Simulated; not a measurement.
# CH3NOSi: results and run times by method

CH3NOSi has 7 atoms, and is taken here with a charge of +1 and with spin multiplicity 2. A run at the CCSD(T)/def2-TZVPP level (177 basis functions) took 3.1 min, on 2 threads of an Arm Neoverse V2.

Neighbour distances include: Si–O 1.70 Å, Si–C 1.81 Å, C–O 1.38 Å, C–N 1.25 Å. Single points, computed with an electronic-structure code. Settings: unrestricted. Each run used 2 threads of an Arm Neoverse V2.

| Method | Basis | Energy (hartree) | Correlation energy (hartree) | Wall time | Notes |
| --- | --- | --- | --- | --- | --- |
| PBE-D4 | def2-TZVPP (177 functions) | −458.74725 | – | 3.9 s |  |
| r²SCAN-D4 | def2-TZVPP (177 functions) | −458.96400 | – | 11 s |  |
| B3LYP-D4 | def2-TZVPP (177 functions) | −459.09909 | – | 7.0 s |  |
| PBE0-D4 | def2-TZVPP (177 functions) | −458.76238 | – | 6.5 s |  |
| ωB97M-V | def2-TZVPP (177 functions) | −458.99344 | – | 43 s |  |
| B2PLYP | def2-TZVPP (177 functions) | −458.82903 | – | 21 s | 8 frozen orbitals |
| MP2 | def2-QZVPP (331 functions) | −458.29858 | −0.70343 | 67 s | 8 frozen orbitals |
| CCSD(T) | def2-TZVPP (177 functions) | −458.30278 | −0.72432 | 3.1 min | 8 frozen orbitals |

No ratio to PBE-D4/def2-TZVPP is drawn for the higher levels, because of different settings or searches for a lower state. The T1 diagnostic reaches 0.047, so coupled cluster is less dependable here than usual.

The CCSD(T)/def2-TZVPP run was launched with `dft run in.yaml --threads 2 --pin off --events-out ev --progress --plain --max-ram 4352MiB`.

Times are wall-clock times, each measured once on a shared host, where other jobs can slow it. The program was a development build of December 2026, and later builds may differ in speed. Unless noted, its times include a search for a lower state from other starts. The results hold for the settings shown, and need not be converged.
